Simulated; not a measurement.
# How long does PBE0 take for Ge4H5?

Ge4H5 has 9 atoms, and is taken here with a charge of −1 and with spin multiplicity 1. A run at the PBE0-D4/def2-TZVPD level (261 basis functions) finished in 10 s, on 4 threads of an Arm Neoverse V1, building on an earlier run. Every run below took under a minute.

Neighbour distances: Ge–Ge 2.44 to 2.83 Å, Ge–H 1.55 to 1.60 Å. Single points, computed with an electronic-structure code. Settings: def2-TZVPD (261 functions); no search from other starts; started from an earlier run. Hardware for each run: 4 threads of an Arm Neoverse V1.

| Method | Energy (hartree) | HOMO–LUMO gap (eV) | Wall time |
| --- | --- | --- | --- |
| PBE-D4 | −8309.86185 | 2.40 | 4.2 s |
| PBE0-D4 | −8310.07011 | 3.76 | 10 s |

No ratio is drawn from the two times, because of a start from an earlier run.

The PBE0-D4 run was launched with `dft run in.yaml --threads 4 --pin off --events-out ev --progress --plain --max-ram 4787MiB`.

Times are wall-clock times, each measured once on a shared host, where other jobs can slow it. The program was a development build of December 2026, and later builds may differ in speed. The results hold for the settings shown, and need not be converged.
